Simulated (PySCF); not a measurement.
# The cost of calculations on C6H4F6

C6H4F6 (SMILES C=C(C=CC(F)(F)F)C(F)(F)F) has 16 atoms, and is taken here as neutral and with spin multiplicity 1. An NMR calculation at the PBE0/pcSseg-1 level (224 basis functions) took 47 s in PySCF, on 1 thread of an Intel Xeon Platinum 8375C (Ice Lake). Every run below took under five minutes.

Neighbour distances: C–F 1.33 to 1.34 Å, C–C 1.34 to 1.51 Å, C–H 1.09 Å. NMR calculations, run with PySCF 2.14.0 (with in-house routines). Settings: density fitting.

| Method | Basis | Mean C shielding (ppm) | Mean H shielding (ppm) | HOMO–LUMO gap (eV) | Wall time | Hardware | Notes |
| --- | --- | --- | --- | --- | --- | --- | --- |
| PBE0 | pcSseg-1 (224 functions) | 50.3 | 24.66 | 5.94 | 47 s | 1 thread, Intel Xeon Platinum 8375C (Ice Lake) | continuum solvent, dichloromethane |
| mPW1PW91 | pcSseg-2 (488 functions) | 45.5 | 24.92 | 5.88 | 74 s | 2 threads, Intel Xeon 6975P-C (Granite Rapids) |  |

No cost ratio is given, since the runs differ in hardware and settings.

Each time is the wall time of a single run on a host shared with other jobs, which makes it rough. The results hold for the settings shown, and need not be converged.
